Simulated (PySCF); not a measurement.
# The cost of calculations on CH3O3Os

CH3O3Os has 8 atoms, and is taken here with a charge of +1 and with spin multiplicity 1. A run at the B3LYP level (103 basis functions) took 5.1 s in PySCF, on 2 threads of an Arm Neoverse V2, building on an earlier run.

Neighbour distances: Os–O 1.70 Å, Os–C 2.04 Å, C–H 1.11 Å. Single points with forces, computed with PySCF 2.14.0. Settings: Os def2-SVP with ECP60, O def2-SVP, C def2-SVP, H def2-SVP (103 functions); density fitting; started from an earlier run. Hardware for each run: 2 threads of an Arm Neoverse V2.

| Method | Energy (hartree) | HOMO–LUMO gap (eV) | Wall time |
| --- | --- | --- | --- |
| BLYP | −355.73589 | 3.36 | 5.4 s |
| TPSS | −355.81903 | 3.51 | 8.8 s |
| r²SCAN | −355.67298 | 3.68 | 8.5 s |
| B3LYP | −355.75355 | 5.17 | 5.1 s |

No ratio to BLYP is drawn for TPSS, r²SCAN or B3LYP, because of a start from an earlier run.

The B3LYP run was launched with `OMP_NUM_THREADS=2 python run.py`.

Each time is the wall time of a single run on a shared host, where other jobs can slow it. The results hold for the settings shown, and need not be converged.
